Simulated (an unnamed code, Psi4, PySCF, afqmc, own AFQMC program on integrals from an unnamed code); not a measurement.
# How long does CCSDTQ take for NH?

NH has 2 atoms, and is taken here with a charge of −1 and with spin multiplicity 2. A run at the CCSDTQ/aug-cc-pVDZ level (32 basis functions) finished in 18 s in the unnamed code, on one NVIDIA H100 GPU and 1 thread of an AMD EPYC 7R13 (Zen 3).

Neighbour distances: N–H 1.04 Å. Single points, computed with the unnamed code.

| Method | Basis | Energy (hartree) | Correlation energy (hartree) | Wall time | Hardware | Notes |
| --- | --- | --- | --- | --- | --- | --- |
| PBE | aug-cc-pVTZ (69 functions) | −55.19159 | – | 7.5 s | 1 thread, Arm Neoverse N1 | unrestricted |
| r²SCAN | aug-cc-pVTZ (69 functions) | −55.22539 | – | 14 s | 1 thread, Arm Neoverse N1 | unrestricted |
| HF | aug-cc-pVTZ (69 functions) | −54.95131 | – | 1.6 s | 1 thread, Arm Neoverse N1 | unrestricted |
| B3LYP | aug-cc-pVTZ (69 functions) | −55.26325 | – | 3.3 s | 1 thread, Arm Neoverse N1 | unrestricted |
| PBE0 | aug-cc-pVTZ (69 functions) | −55.18816 | – | 3.3 s | 1 thread, Arm Neoverse N1 | unrestricted |
| ωB97M-V | aug-cc-pVTZ (69 functions) | −55.23286 | – | 11 s | 1 thread, Arm Neoverse N1 | unrestricted |
| B2PLYP | aug-cc-pVTZ (69 functions) | −55.21523 | – | 4.2 s | 1 thread, Arm Neoverse N1 | 1 frozen orbital; unrestricted |
| MP2 | pcseg-2 (44 functions) | −55.11031 | −0.19368 | 0.48 s | 1 thread, Arm Neoverse V2 | no frozen orbitals; unrestricted; also forces |
| RPA@PBE | aug-cc-pVTZ (69 functions) | −55.26521 | −0.34864 | 10 s | 1 thread, Arm Neoverse N1 | 1 frozen orbital; unrestricted |
| MRCISD+Q(7,4) | 6-31++G** | −55.08777 | – | 0.81 s | 1 thread, Arm Neoverse N1 | restricted open-shell |
| CCSD(T) | aug-cc-pVTZ (69 functions) | −55.15363 | −0.22490 | 26 s | 1 thread, Arm Neoverse N1 | 1 frozen orbital; unrestricted |
| CCSDT | aug-cc-pVDZ (32 functions) | −55.10845 | −0.19074 | 20 s | 1 thread, Arm Neoverse V2 | 1 frozen orbital; unrestricted; also forces |
| CCSDT(Q) | aug-cc-pVTZ (69 functions) | −55.15499 | −0.22626 | 2.9 min | 1 thread, Arm Neoverse N1 | 1 frozen orbital; unrestricted |
| CCSDTQ | aug-cc-pVDZ (32 functions) | −55.10897 | −0.19126 | 18 s | 1 × NVIDIA H100 + 1 thread, AMD EPYC 7R13 (Zen 3) | 1 frozen orbital; unrestricted |
| full CI | 6-31++G** | −55.08665 | – | 2.4 min | 1 thread, Arm Neoverse N1 | 1 frozen orbital; restricted open-shell |

No ratio to PBE/aug-cc-pVTZ is drawn for the higher levels, because of different hardware or settings or searches for a lower state. Some correlated runs don't start from the lowest Hartree–Fock determinant. The highest filled level lies above zero in at least one run, where the extra charge is then held only by the finite basis. ⟨S²⟩ of the unrestricted determinant reaches 1.77, against 0.75 for a pure spin state. CCSDT(Q)/aug-cc-pVTZ lies 1.36 millihartree below CCSD(T)/aug-cc-pVTZ.

The geometry is the same as above. Single points, computed with afqmc (an in-house AFQMC program). Settings: unrestricted; 7 correlated electrons; integrals made beforehand.

| Method | Basis | Energy (hartree) | Hardware | Notes |
| --- | --- | --- | --- | --- |
| AFQMC/HF | 6-31++G** (24 functions) | −55.08733 | 1 thread, Arm Neoverse N1 | phaseless, with the HF trial state; statistical error 2.08 millihartree |
| AFQMC/HF | aug-cc-pVTZ (69 functions) | −55.15438 | 1 × NVIDIA H100 + 2 threads, AMD EPYC 7R13 (Zen 3) | phaseless, with the HF trial state; statistical error 0.75 millihartree |

Neighbour distances: N–H 1.04 Å. Single points, run with Psi4 1.11. Settings: aug-cc-pVTZ (69 functions); unrestricted.

| Method | Energy (hartree) | Correlation energy (hartree) | Hardware | Notes |
| --- | --- | --- | --- | --- |
| PBE | −55.19159 | – | 1 thread, Intel Xeon 6975P-C (Granite Rapids) | also forces |
| M06-L | −55.24071 | – | 1 thread, Intel Xeon 6975P-C (Granite Rapids) | also forces |
| HF | −54.92874 | – | 1 thread, Intel Xeon 6975P-C (Granite Rapids) | also forces |
| B3LYP | −55.26325 | – | 1 thread, Intel Xeon 6975P-C (Granite Rapids) | also forces |
| DSD-PBEP86 | −55.16354 | – | 1 thread, Intel Xeon Platinum 8259CL (Cascade Lake) | 1 frozen orbital; density fitting for correlation |
| MP2 | −55.13153 | −0.20279 | 1 thread, Intel Xeon 6975P-C (Granite Rapids) | 1 frozen orbital |
| MP3 | −55.14089 | −0.21215 | 1 thread, Intel Xeon Platinum 8259CL (Cascade Lake) | 1 frozen orbital |
| CCSD(T) | −55.15363 | −0.22489 | 1 thread, Intel Xeon 6975P-C (Granite Rapids) | 1 frozen orbital |

The highest filled level lies above zero in at least one run, where the extra charge is then held only by the finite basis. MP2 gives 90 % of the correlation energy of CCSD(T).

The geometry is the same as just above. Single points, computed with PySCF 2.14.0. Settings: aug-cc-pVTZ (69 functions); unrestricted. Each run used 1 thread of an Arm Neoverse V1.

| Method | Energy (hartree) | Correlation energy (hartree) | Notes |
| --- | --- | --- | --- |
| PBE | −55.19159 | – |  |
| r²SCAN | −55.22538 | – |  |
| PBE0 | −55.18816 | – |  |
| B2PLYP | −55.21523 | – | 1 frozen orbital |
| CCSD(T) | −55.15363 | −0.22489 | 1 frozen orbital |

The highest filled level lies above zero in at least one run, where the extra charge is then held only by the finite basis.

The CCSDTQ/aug-cc-pVDZ run was launched with `dft run in.yaml --threads 1 --pin off --events-out ev --progress --plain --max-ram 24576MiB --backend cuda --devices 0, --max-vram 18GiB`.

Times are wall-clock times, each measured once on a shared host, where other jobs can slow it. Other jobs may have used the GPU too. The times of the unnamed code are those of a development build of December 2026. Unless noted, its times include a search for a lower state from other starts. The results hold for the settings shown, and need not be converged.
